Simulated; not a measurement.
# NiGe3: results and run times by method

The system is a crystal of composition NiGe3. A run at the r²SCAN level (4 atoms, 12×12×4 k mesh) needed 27 s, on 1 thread of an Intel Xeon Platinum 8259CL (Cascade Lake). Every run below took under a minute.

Cell: 4 atoms, space group P4/mmm, edges of 2.836, 2.836 and 8.542 Å, angles of 90°, 17.17 Å³ per atom. Single points with forces and stress, computed with an electronic-structure code. Settings: a 12×12×4 k mesh; no spin polarisation. Hardware for each run: 1 thread of an Intel Xeon Platinum 8259CL (Cascade Lake).

| Method | Basis | Gap (eV) | Pressure (GPa) | Largest force (eV/Å) | Wall time | Notes |
| --- | --- | --- | --- | --- | --- | --- |
| PBE | PAW, 420 eV | none | 0.0 | 0.001 | 54 s | also bands on a path, DOS, Bader charges and populations |
| r²SCAN | PAW, 500 eV | none | −3.6 | 0.206 | 27 s |  |

No ratio is drawn from the two times, since the runs differ in settings.

The r²SCAN run was launched with `dft run input.yaml --threads 1 --pin off --max-ram 2560MiB --backend cpu --events-out ev --progress --plain --runs-dir out`.

Each time is the wall time of a single run on a host shared with other jobs, which makes it rough. The program was a development build of December 2026, and later builds may differ in speed. The results hold for the settings shown, and need not be converged.
